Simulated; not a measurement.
# How long does CCSD(T) take for B4N3H6Br?

B4N3H6Br (SMILES BN1BNBNB1Br) has 14 atoms, and is taken here as neutral and with spin multiplicity 1. A run at the CCSD(T)/def2-SVP level (160 basis functions) took 5.0 min, on 2 threads of an AMD EPYC (Zen 3). Every run below took under ten minutes.

Neighbour distances: B–Br 1.95 Å, B–N 1.42 to 1.46 Å, N–H 1.01 Å, B–H 1.20 Å. Single points, run with an electronic-structure code. Hardware for each run: 2 threads of an AMD EPYC (Zen 3).

| Method | Basis | Energy (hartree) | Correlation energy (hartree) | Wall time | Notes |
| --- | --- | --- | --- | --- | --- |
| MP2 | def2-TZVPP (349 functions) | −2839.68476 | −1.26577 | 65 s | 16 frozen orbitals |
| CCSD(T) | def2-SVP (160 functions) | −2838.93718 | −1.12462 | 5.0 min | 16 frozen orbitals |

No ratio is drawn from the two times, since the runs differ in settings.

Another geometry was used too. Neighbour distances: B–Br 1.89 Å, B–N 1.41 to 1.45 Å, N–H 1.01 Å, B–H 1.17 Å. Single point, run with an electronic-structure code. Settings: def2-SVP (160 functions); no search from other starts. r²SCAN-D4 took 13 s on 2 threads of an AMD EPYC (Zen 3). Result: energy −2841.05078 hartree, HOMO–LUMO gap 5.31 eV.

The CCSD(T)/def2-SVP run was launched with `dft run input.yaml --threads 2 --pin off --max-ram 5220MiB --events-out events.jsonl --progress --plain --runs-dir runs`.

Times are wall-clock times, each measured once on a shared host, where other jobs can slow it. The times of the program are those of a development build of December 2026. Unless noted, its times include a search for a lower state from other starts. The results hold for the settings shown, and need not be converged.
